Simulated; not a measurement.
# Timings for SeF: PBE, CCSDT(Q) and more

SeF has 2 atoms, and is taken here as neutral and with spin multiplicity 4, which need not be its ground state. A run at the CCSDT(Q)/cc-pVDZ level (41 basis functions) took 13 s, on 1 thread of an Arm Neoverse N1. Every run below took under a minute.

Neighbour distances: Se–F 1.74 Å. Single points, computed with an electronic-structure code. Settings: unrestricted. Hardware for each run: 1 thread of an Arm Neoverse N1.

| Method | Basis | Energy (hartree) | Correlation energy (hartree) | Wall time | Notes |
| --- | --- | --- | --- | --- | --- |
| PBE | cc-pVDZ (41 functions) | −2500.77588 | – | 1.5 s |  |
| revPBE | cc-pVDZ (41 functions) | −2500.99869 | – | 1.5 s |  |
| r²SCAN | cc-pVDZ (41 functions) | −2501.17346 | – | 3.6 s |  |
| HF | cc-pVDZ (41 functions) | −2499.13237 | – | 1.2 s |  |
| B3LYP | cc-pVDZ (41 functions) | −2501.25627 | – | 2.0 s |  |
| PBE0 | cc-pVDZ (41 functions) | −2500.84663 | – | 2.0 s |  |
| ωB97M-V | cc-pVDZ (41 functions) | −2501.06227 | – | 8.5 s |  |
| B2PLYP | cc-pVDZ (41 functions) | −2500.72648 | – | 2.4 s | 15 frozen orbitals |
| MP2 | def2-SVP (46 functions) | −2499.05396 | −0.27391 | 0.66 s | 15 frozen orbitals |
| RPA@PBE | cc-pVDZ (41 functions) | −2499.53290 | −0.43567 | 1.9 s | 15 frozen orbitals |
| CCSD(T) | cc-pVDZ (41 functions) | −2499.42403 | −0.29166 | 1.6 s | 15 frozen orbitals |
| CCSDT(Q) | cc-pVDZ (41 functions) | −2499.42544 | −0.29306 | 13 s | 15 frozen orbitals |

No ratio to PBE/cc-pVDZ is drawn for the higher levels, because of different settings or searches for a lower state. CCSDT(Q)/cc-pVDZ lies 1.41 millihartree below CCSD(T)/cc-pVDZ.

The CCSDT(Q)/cc-pVDZ run was launched with `dft run in.yaml --threads 1 --pin off --events-out ev --progress --plain --max-ram 2393MiB`.

Each time is the wall time of a single run on a shared host, where other jobs can slow it. The times of the program are those of a development build of December 2026. Unless noted, its times include a search for a lower state from other starts. The results hold for the settings shown, and need not be converged.
